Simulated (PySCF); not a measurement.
# C5H9O2: results and run times by method

C5H9O2 (SMILES CCC(C)=C([O-])O) has 16 atoms, and is taken here with a charge of −1 and with spin multiplicity 1. A run at the ωB97X-D3(BJ)/ma-def2-TZVP level (299 basis functions) took 24 s in PySCF, on 1 thread of an Arm Neoverse V2. Every run below took under a minute.

Neighbour distances: C–O 1.26 to 1.41 Å, C–C 1.39 to 1.53 Å, O–H 0.96 Å, C–H 1.10 to 1.12 Å. Single points, run with PySCF 2.14.0 (with in-house routines). Settings: density fitting. Each one ran with 1 thread of an Arm Neoverse V2.

| Method | Basis | Energy (hartree) | HOMO–LUMO gap (eV) | Wall time |
| --- | --- | --- | --- | --- |
| r²SCAN | pcseg-1 (143 functions) | −346.15626 | 3.82 | 12 s |
| ωB97X-D3(BJ) | ma-def2-TZVP (299 functions) | −346.69609 | 5.96 | 24 s |

No ratio is drawn from the two times, since the runs differ in settings. The highest filled level lies above zero in at least one run, where the extra charge is then held only by the finite basis.

Times are wall-clock times, each measured once on a shared host, where other jobs can slow it. Results belong to these settings; their convergence is not shown here.
